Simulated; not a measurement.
# How long does PBE0 take for CH2BF2?

CH2BF2 (SMILES C=[B-](F)F) has 6 atoms, and is taken here with a charge of −1 and with spin multiplicity 3, which need not be its ground state. A run at the PBE0/def2-TZVPD level (172 basis functions) finished in 12 s, on 1 thread of an Intel Xeon 6975P-C (Granite Rapids). Every run below took under a minute.

Neighbour distances: B–F 1.40 Å, B–C 1.45 Å, C–H 1.10 Å. Single point, computed with an electronic-structure code. Settings: def2-TZVPD (172 functions); unrestricted. PBE0 took 12 s on 1 thread of an Intel Xeon 6975P-C (Granite Rapids). Result: energy −263.71703 hartree.

Another geometry was used too. Neighbour distances: B–F 1.41 Å, B–C 1.43 Å, C–H 1.09 Å. Single point, computed with an electronic-structure code. Settings: def2-SVPD (102 functions); unrestricted; no search from other starts. r²SCAN-D4 took 3.6 s on 1 thread of an Intel Xeon 6975P-C (Granite Rapids). Result: energy −263.53966 hartree.

The PBE0/def2-TZVPD run was launched with `dft run input.yaml --threads 1 --pin off --max-ram 2610MiB --events-out events.jsonl --progress --plain --runs-dir runs`.

Times are wall-clock times, each measured once on a shared host, where other jobs can slow it. The program was a development build of December 2026, and later builds may differ in speed. Unless noted, its times include a search for a lower state from other starts. Results belong to these settings; their convergence is not shown here.
